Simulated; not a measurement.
# CH5B2NO at 11 levels of theory: results, times and hardware

CH5B2NO (SMILES BB(O)N=C) has 10 atoms, and is taken here as neutral and with spin multiplicity 1. A run at the CCSD(T)/def2-TZVPP level (225 basis functions) needed 89 s, on 2 threads of an AMD EPYC 9B14. Every run below took under five minutes.

Neighbour distances include: B–O 1.38 Å, C–N 1.25 Å, B–N 1.40 Å, B–B 1.69 Å. Single points, computed with an electronic-structure code. Each run used 2 threads of an AMD EPYC 9B14.

| Method | Basis | Energy (hartree) | Correlation energy (hartree) | HOMO–LUMO gap (eV) | Dipole (D) | Wall time | Notes |
| --- | --- | --- | --- | --- | --- | --- | --- |
| LDA | def2-TZVPP (225 functions) | −218.94698 | – | 2.54 | – | 1.1 s |  |
| revPBE-D4 | def2-TZVPP (225 functions) | −220.83695 | – | 2.81 | – | 1.8 s |  |
| B97M-V | def2-TZVPP (225 functions) | −220.87542 | – | 3.34 | – | 7.0 s |  |
| r²SCAN-D4 | def2-TZVPP (225 functions) | −220.75605 | – | 3.31 | 1.04 | 3.9 s | also forces |
| HSE06-D4 | def2-TZVPP (225 functions) | −220.60809 | – | 4.30 | – | 2.6 s |  |
| PBE0-D4 | def2-TZVPP (225 functions) | −220.62058 | – | 5.08 | – | 2.3 s |  |
| r²SCANh-D4 | def2-TZVPP (225 functions) | −220.74490 | – | 4.16 | – | 3.8 s |  |
| PBE-QIDH | def2-TZVPP (225 functions) | −220.57942 | – | – | – | 4.7 s | 5 frozen orbitals |
| MP2 | def2-QZVPP (435 functions) | −220.42011 | −0.84365 | – | – | 18 s | 5 frozen orbitals |
| RPA@PBE | def2-TZVPP (225 functions) | −220.80839 | −1.29622 | – | – | 4.7 s | 5 frozen orbitals |
| CCSD(T) | def2-TZVPP (225 functions) | −220.42284 | −0.85674 | – | – | 89 s | 5 frozen orbitals |

At the same numerical settings on the same kind of machine, PBE-QIDH/def2-TZVPP took about 4.1 times as long as LDA/def2-TZVPP, RPA@PBE/def2-TZVPP about 4.1 times and CCSD(T)/def2-TZVPP about 77 times. No ratio to LDA/def2-TZVPP is drawn for r²SCAN-D4/def2-TZVPP or MP2/def2-QZVPP, since the runs differ in settings.

The CCSD(T)/def2-TZVPP run was launched with `dft run in.yaml --threads 2 --pin off --events-out ev --progress --plain --max-ram 4352MiB`.

Each time is the wall time of a single run on a shared host, where other jobs can slow it. The program was a development build of December 2026, and later builds may differ in speed. Unless noted, its times include a search for a lower state from other starts. The results hold for the settings shown, and need not be converged.
